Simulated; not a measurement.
CsLaCdTe3: results and run times by method

The system is a crystal of composition CsLaCdTe3. A run at the r²SCAN level (6 atoms, 6×6×2 k mesh) took 35 s, on 1 thread of an Intel Xeon Platinum 8259CL (Cascade Lake). Every run below took under five minutes.

Cell: 6 atoms, space group P3m1, edges of 4.723, 4.723 and 13.009 Å, angles of 90°, 90° and 120°, 41.88 Å³ per atom. Single points, run with an electronic-structure code. Settings: a 6×6×2 k mesh; no spin polarisation. Each one ran with 1 thread of an Intel Xeon Platinum 8259CL (Cascade Lake).

Method  Basis        Gap (eV)  Pressure (GPa)  Largest force (eV/Å)  Wall time  Notes
PBE     PAW, 420 eV  1.32      –               –                     66 s       started from an earlier run; also bands on a path
r²SCAN  PAW, 500 eV  1.79      −0.4            0.107                 35 s       also forces and stress

No cost ratio is given, since the runs differ in settings.

The r²SCAN run was launched with:
    dft run input.yaml --threads 1 --pin off --max-ram 2560MiB --backend cpu --events-out ev --progress --plain --runs-dir out

Times are wall-clock times, each measured once on a shared host, where other jobs can slow it. The times of the program are those of a development build of December 2026. Gaps are read on the k mesh, which can miss the band edges. Results belong to these settings; their convergence is not shown here.
